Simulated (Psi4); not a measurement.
C2H2ClSi at 7 levels of theory: results, times and hardware

C2H2ClSi (SMILES [C]#C[SiH2]Cl) has 6 atoms, and is taken here as neutral and with spin multiplicity 2. A run at the MP2/6-311+G** level (116 basis functions) needed 20 s in Psi4, on 1 thread of an Intel Xeon Platinum 8488C (Sapphire Rapids). Every run below took under five minutes.

Neighbour distances: Si–Cl 2.05 Å, Si–C 1.82 Å, C–C 1.21 Å, Si–H 1.48 Å. Single points, run with Psi4 1.11. Settings: 6-311+G** (116 functions); unrestricted.

Method  Energy (hartree)  Correlation energy (hartree)  Dipole (D)  Wall time  Hardware                                                    Notes
PBE     −826.56504        –                             1.17        42 s       1 thread, Intel Xeon Platinum 8488C (Sapphire Rapids)
SVWN5   −823.64700        –                             1.21        35 s       1 thread, Intel Xeon Platinum 8488C (Sapphire Rapids)       also forces
M06-L   −826.99804        –                             1.21        98 s       1 thread, Intel Xeon Platinum 8124M (Skylake/Cascade Lake)  also forces
HF      −825.27315        –                             1.63        13 s       1 thread, Intel Xeon Platinum 8488C (Sapphire Rapids)       also forces
B3LYP   −827.04458        –                             1.29        60 s       1 thread, Intel Xeon Platinum 8124M (Skylake/Cascade Lake)  also forces
PBE0    −826.63357        –                             1.35        52 s       1 thread, Intel Xeon Platinum 8124M (Skylake/Cascade Lake)
MP2     −825.70461        −0.43146                      –           20 s       1 thread, Intel Xeon Platinum 8488C (Sapphire Rapids)       12 frozen orbitals

No ratio to PBE is drawn for the higher levels, since the runs differ in hardware or settings. ⟨S²⟩ of the unrestricted determinant reaches 1.17, against 0.75 for a pure spin state.

The MP2 run was launched with:
    psi4 c2h2clsi.dat c2h2clsi.out -n 1

Each time is the wall time of a single run on a host shared with other jobs, which makes it rough. The results hold for the settings shown, and need not be converged.
